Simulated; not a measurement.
# LiPdAl2 at 2 levels of theory: results, times and hardware

The system is a crystal of composition LiPdAl2. A relaxation of cell and atoms at the r²SCAN level (4 atoms, 14×14×14 k mesh) took 42 s, on 1 thread of an Arm Neoverse V2. Every run below took under a minute.

Starting cell: 4 atoms, space group Fm-3m, edges of 4.281 Å, angles of 60°, 13.87 Å³ per atom. Relaxations of cell and atoms, run with an electronic-structure code. Settings: a 14×14×14 k mesh; no spin polarisation.
- PBE (plane waves to 420 eV with PAW): 23 s on 1 thread of an Arm Neoverse V1; relaxed volume 14.22 Å³/atom, no gap
- r²SCAN (plane waves to 500 eV with PAW): 42 s on 1 thread of an Arm Neoverse V2; relaxed volume 13.94 Å³/atom, no gap

No ratio is drawn from the two times, since the runs differ in hardware and settings.

The r²SCAN run was launched with `dft run input.yaml --threads 1 --pin off --max-ram 2560MiB --backend cpu --events-out ev --progress --plain --runs-dir out`.

Each time is the wall time of a single run on a shared host, where other jobs can slow it. The times of the program are those of a development build of December 2026. The results hold for the settings shown, and need not be converged.
